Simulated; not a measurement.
# C5H3FN2Se: results and run times by method

C5H3FN2Se (SMILES Cc1n[se]c(C#N)c1F) has 12 atoms, and is taken here as neutral and with spin multiplicity 3, which need not be its ground state. A run at the PBE0/def2-SVPD level (228 basis functions) took 21 s, on 4 threads of an Arm Neoverse V1. Every run below took under a minute.

Neighbour distances include: N–Se 1.83 Å, C–Se 1.89 Å, C–F 1.33 Å, C–N 1.18 to 1.32 Å. Single point, run with an electronic-structure code. Settings: def2-SVPD (228 functions); unrestricted. PBE0 took 21 s on 4 threads of an Arm Neoverse V1. Result: energy −2801.78363 hartree.

Another geometry was used too. Neighbour distances include: N–Se 1.77 Å, C–Se 1.87 Å, C–F 1.33 Å, C–N 1.15 to 1.31 Å. Single point, computed with an electronic-structure code. Settings: def2-SVP (159 functions); unrestricted; no search from other starts. r²SCAN-D4 took 6.0 s on 4 threads of an Arm Neoverse V1. Result: energy −2802.26706 hartree.

The PBE0/def2-SVPD run was launched with `dft run input.yaml --threads 4 --pin off --max-ram 7830MiB --events-out events.jsonl --progress --plain --runs-dir runs`.

Each time is the wall time of a single run on a host shared with other jobs, which makes it rough. The program was a development build of December 2026, and later builds may differ in speed. Unless noted, its times include a search for a lower state from other starts. Results belong to these settings; their convergence is not shown here.
